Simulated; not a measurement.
# What PBE and r²SCAN cost for LaNbF3

The system is a crystal of composition LaNbF3. A run at the r²SCAN level (10 atoms, 8×8×2 k mesh) needed 38 s, on 1 thread of an Intel Xeon Gold 6455B (Sapphire Rapids). Every run below took under a minute.

Cell: 10 atoms, space group P4/nmm, edges of 3.907, 3.907 and 16.145 Å, angles of 90°, 24.65 Å³ per atom. Single points with forces and stress, computed with an electronic-structure code. Settings: no spin polarisation. Hardware for each run: 1 thread of an Intel Xeon Gold 6455B (Sapphire Rapids).
- PBE (plane waves to 420 eV with PAW; 6×6×2 mesh): 11 s; no gap, pressure 0.0 GPa, largest force 0.077 eV/Å
- r²SCAN (plane waves to 500 eV with PAW; 8×8×2 mesh): 38 s; no gap, pressure −1.2 GPa, largest force 0.101 eV/Å

No ratio is drawn from the two times, since the runs differ in settings.

The r²SCAN run was launched with `dft run input.yaml --threads 1 --pin off --max-ram 2560MiB --backend cpu --events-out ev --progress --plain --runs-dir out`.

Times are wall-clock times, each measured once on a shared host, where other jobs can slow it. The times of the program are those of a development build of December 2026. Results belong to these settings; their convergence is not shown here.
